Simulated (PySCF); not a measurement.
# C2H2F5 at 9 levels of theory: results, times and hardware

C2H2F5 has 9 atoms, and is taken here as neutral and with spin multiplicity 2. A run at the CCSD(T)/def2-SVP level (108 basis functions) finished in 9.5 min in PySCF, on 2 threads of an Intel Xeon Platinum 8488C (Sapphire Rapids). Every run below took under ten minutes.

Neighbour distances: C–F 1.32 to 1.33 Å, C–H 1.09 to 1.31 Å. No bond of normal length joins CH2F2 and CF3, which come within 1.40 Å. The geometry comes from a search for a transition state. Single points, run with PySCF 2.14.0. Settings: unrestricted; density fitting. Each run used 2 threads of an Intel Xeon Platinum 8488C (Sapphire Rapids).

| Method | Basis | Energy (hartree) | Correlation energy (hartree) | Dipole (D) | Wall time | Notes |
| --- | --- | --- | --- | --- | --- | --- |
| PBE-D4 | def2-TZVPP (245 functions) | −576.24204 | – | 1.48 | 28 s |  |
| SVWN5 | def2-TZVPP (245 functions) | −572.95791 | – | 1.55 | 18 s |  |
| r²SCAN-D4 | def2-TZVPP (245 functions) | −576.55308 | – | 1.55 | 54 s |  |
| B3LYP-D4 | def2-TZVPP (245 functions) | −576.80030 | – | 1.63 | 26 s |  |
| PBE0-D4 | def2-TZVPP (245 functions) | −576.23403 | – | 1.61 | 4.9 min |  |
| ωB97M-V | def2-TZVPP (245 functions) | −576.63809 | – | 1.62 | 2.1 min |  |
| PBE-QIDH | def2-TZVPP (245 functions) | −576.14932 | – | – | 4.9 min | 7 frozen orbitals |
| MP2 | def2-TZVPP (245 functions) | −575.80451 | −1.55836 | – | 1.8 min | 7 frozen orbitals |
| CCSD(T) | def2-SVP (108 functions) | −574.75967 | −1.23317 | – | 9.5 min | 7 frozen orbitals |

On like hardware and at like settings, ωB97M-V/def2-TZVPP took about 4.5 times as long as PBE-D4/def2-TZVPP, PBE-QIDH/def2-TZVPP about 10 times and MP2/def2-TZVPP about 3.8 times. No ratio to PBE-D4/def2-TZVPP is drawn for CCSD(T)/def2-SVP, since the runs differ in settings.

The CCSD(T)/def2-SVP run was launched with `python input.py`.

Each time is the wall time of a single run on a shared host, where other jobs can slow it. Results belong to these settings; their convergence is not shown here.
